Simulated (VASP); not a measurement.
# Sr3RuO: results and run times by method

The system is a crystal of composition Sr3RuO. A run at the r²SCAN level (5 atoms, 6×6×6 k mesh) needed 12 min in VASP, with 1 MPI rank on an AMD EPYC (Zen 5).

Cell: 5 atoms, space group Pm-3m, edges of 5.014 Å, angles of 90°, 25.21 Å³ per atom. Single points with populations, run with VASP 6.6.1. Settings: a 6×6×6 k mesh; spin-polarised. Each run used 1 MPI rank on an AMD EPYC (Zen 5).

| Method | Basis | Gap (eV) | Pressure (GPa) | Net moment (μB) | Wall time |
| --- | --- | --- | --- | --- | --- |
| PBE | PAW (O, Ru_pv, Sr_sv), 600 eV | none | 0.3 | 0.37 | 2.5 min |
| r²SCAN | PAW (O, Ru_pv, Sr_sv), 660 eV | none | 0.6 | 0.36 | 12 min |

No ratio is drawn from the two times, since the runs differ in settings. The time of r²SCAN includes a first step with PBE, which took 3.0 min.

Each step of the r²SCAN run was launched with `mpirun -np 1 vasp_std > vasp.out`.

Each time is the wall time of a single run on a shared host, where other jobs can slow it. The results hold for the settings shown, and need not be converged.
